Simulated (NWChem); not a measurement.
# The cost of calculations on GeHSeClF2

GeHSeClF2 (SMILES [F][Ge]([F])([Cl])[SeH]) has 6 atoms, and is taken here as neutral and with spin multiplicity 1. A run at the B3LYP/6-31G* level (121 basis functions) finished in 74 s in NWChem, on 1 thread of an Intel Xeon Platinum 8488C (Sapphire Rapids). Every run below took under five minutes.

Neighbour distances: Ge–Se 2.31 Å, Ge–Cl 2.11 Å, Ge–F 1.71 to 1.72 Å, Se–H 1.47 Å. Single points with forces, run with NWChem 7.3.0. Hardware for each run: 1 thread of an Intel Xeon Platinum 8488C (Sapphire Rapids).

| Method | Basis | Energy (hartree) | HOMO–LUMO gap (eV) | Dipole (D) | Wall time | Notes |
| --- | --- | --- | --- | --- | --- | --- |
| HF | 3-21G (77 functions) | −5109.66404 | – | – | 12 s |  |
| B3LYP | 6-31G* (121 functions) | −5138.68243 | 5.68 | 2.47 | 74 s | Cartesian functions |

No cost ratio is given, since the runs differ in settings.

The B3LYP/6-31G* run was launched with `python run.py`.

Times are wall-clock times, each measured once on a host shared with other jobs, which makes it rough. Results belong to these settings; their convergence is not shown here.
